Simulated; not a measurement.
# How long does CCSD(T) take for C2H6BNS?

C2H6BNS has 11 atoms, and is taken here as neutral and with spin multiplicity 1. A run at the CCSD(T)/def2-TZVPP level (250 basis functions) finished in 2.3 min, on 4 threads of an Arm Neoverse V1. Every run below took under five minutes.

Neighbour distances include: C–S 1.83 Å, B–S 2.14 Å, C–N 1.26 Å, C–C 1.52 Å. Single points, computed with an electronic-structure code. Hardware for each run: 4 threads of an Arm Neoverse V1.

| Method | Basis | Energy (hartree) | Correlation energy (hartree) | HOMO–LUMO gap (eV) | Dipole (D) | Wall time | Notes |
| --- | --- | --- | --- | --- | --- | --- | --- |
| PBE-D4 | def2-TZVPP (250 functions) | −557.26774 | – | 4.01 | 4.49 | 3.0 s | also forces |
| r²SCAN-D4 | def2-TZVPP (250 functions) | −557.52035 | – | 4.59 | 4.53 | 5.5 s | also forces |
| PBE0-D4 | def2-TZVPP (250 functions) | −557.31502 | – | 6.41 | – | 3.1 s |  |
| ωB97M-V | def2-TZVPP (250 functions) | −557.54555 | – | 10.61 | 4.61 | 12 s | also forces |
| ωB97X-V | def2-TZVPP (250 functions) | −557.53541 | – | 10.96 | – | 8.0 s |  |
| B2PLYP | def2-TZVPP (250 functions) | −557.36957 | – | – | – | 6.0 s | 9 frozen orbitals |
| MP2 | def2-QZVPP (478 functions) | −556.80730 | −0.87999 | – | – | 24 s | 9 frozen orbitals |
| CCSD(T) | def2-TZVPP (250 functions) | −556.81837 | −0.90959 | – | – | 2.3 min | 9 frozen orbitals |

At the same numerical settings on the same kind of machine, r²SCAN-D4/def2-TZVPP took about 1.8 times as long as PBE-D4/def2-TZVPP, and ωB97M-V/def2-TZVPP about 3.8 times. No ratio to PBE-D4/def2-TZVPP is drawn for the other higher levels, since the runs differ in settings.

The CCSD(T)/def2-TZVPP run was launched with `dft run in.yaml --threads 4 --pin off --events-out ev --progress --plain --max-ram 10444MiB`.

Times are wall-clock times, each measured once on a host shared with other jobs, which makes it rough. The program was a development build of December 2026, and later builds may differ in speed. Unless noted, its times include a search for a lower state from other starts. The results hold for the settings shown, and need not be converged.
